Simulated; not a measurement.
Timings for Si2H3OF: HF and r²SCAN

Si2H3OF has 7 atoms, and is taken here as neutral and with spin multiplicity 1. A run at the r²SCAN-D4/def2-SVP level (79 basis functions) needed 1.5 s, on 2 threads of an Arm Neoverse V2. Every run below took under ten seconds.

Neighbour distances: Si–Si 2.43 Å, Si–F 1.61 Å, Si–O 1.52 Å, Si–H 1.47 Å. Single points, run with an electronic-structure code. Hardware for each run: 2 threads of an Arm Neoverse V2.

Method     Basis                    Energy (hartree)  Wall time  Notes
r²SCAN-D4  def2-SVP (79 functions)  −755.38314        1.5 s      no search from other starts
HF         STO-3G (31 functions)    −744.67814        0.14 s

No ratio is drawn from the two times, since the runs differ in settings.

The r²SCAN-D4/def2-SVP run was launched with:
    dft run input.yaml --threads 2 --pin off --max-ram 4350MiB --events-out events.jsonl --progress --plain --runs-dir runs

Each time is the wall time of a single run on a shared host, where other jobs can slow it. The times of the program are those of a development build of December 2026. Unless noted, its times include a search for a lower state from other starts. Results belong to these settings; their convergence is not shown here.
